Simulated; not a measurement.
# What r²SCAN and CCSD(T) cost for C7H7NS

C7H7NS (SMILES C=Cc1cc(S)ccn1) has 16 atoms, and is taken here as neutral and with spin multiplicity 1. A run at the CCSD(T)/def2-SVP level (165 basis functions) took 3.1 min, on 2 threads of an Intel Xeon at 2.5 GHz (Skylake/Cascade Lake). Every run below took under five minutes.

Neighbour distances include: C–S 1.77 Å, C–N 1.34 to 1.35 Å, C–C 1.35 to 1.47 Å, S–H 1.36 Å. Single points, computed with an electronic-structure code. Each run used 2 threads of an Intel Xeon at 2.5 GHz (Skylake/Cascade Lake).
- MP2 (def2-TZVPP, 388 functions; 13 frozen orbitals): 69 s; energy −722.70794 hartree, correlation energy −1.47626 hartree
- CCSD(T) (def2-SVP, 165 functions; 13 frozen orbitals): 3.1 min; energy −722.05595 hartree, correlation energy −1.31722 hartree

No cost ratio is given, since the runs differ in settings.

Another geometry was used too. Neighbour distances include: C–S 1.77 Å, C–N 1.32 to 1.33 Å, C–C 1.33 to 1.46 Å, S–H 1.33 Å. Single point, run with an electronic-structure code. Settings: def2-SVP (165 functions); no search from other starts. r²SCAN-D4 took 7.2 s on 2 threads of an Intel Xeon at 2.5 GHz (Skylake/Cascade Lake). Result: energy −723.30032 hartree, HOMO–LUMO gap 3.96 eV.

The CCSD(T)/def2-SVP run was launched with `dft run input.yaml --threads 2 --pin off --max-ram 5220MiB --events-out events.jsonl --progress --plain --runs-dir runs`.

Times are wall-clock times, each measured once on a shared host, where other jobs can slow it. The times of the program are those of a development build of December 2026. Unless noted, its times include a search for a lower state from other starts. The results hold for the settings shown, and need not be converged.
